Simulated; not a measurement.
MoGe2: results and run times by method

The system is a crystal of composition MoGe2. A relaxation of cell and atoms at the r²SCAN level (12 atoms, 4×8×3 k mesh) took 1.8 min, on 4 threads of an Arm Neoverse V1.

Starting cell: 12 atoms, space group Pnma, edges of 6.343, 3.451 and 8.582 Å, angles of 90°, 15.65 Å³ per atom. Relaxations of cell and atoms, computed with an electronic-structure code. Settings: a 4×8×3 k mesh; no spin polarisation. Each one ran with 4 threads of an Arm Neoverse V1.

Method  Basis                         Relaxed volume (Å³/atom)  Gap (eV)  Wall time
LDA     PAW (an earlier set), 420 eV  15.16                     none      73 s
PBE     PAW (an earlier set), 420 eV  16.03                     none      77 s
r²SCAN  PAW (an earlier set), 500 eV  15.70                     none      1.8 min

No ratio to PBE is drawn for r²SCAN, since the runs differ in settings.

The r²SCAN run was launched with:
    dft run input.yaml --threads 4 --pin off --max-ram 10240MiB --backend cpu --events-out ev --progress --plain --runs-dir out

Times are wall-clock times, each measured once on a host shared with other jobs, which makes it rough. The program was a development build of December 2026, and later builds may differ in speed. The results hold for the settings shown, and need not be converged.
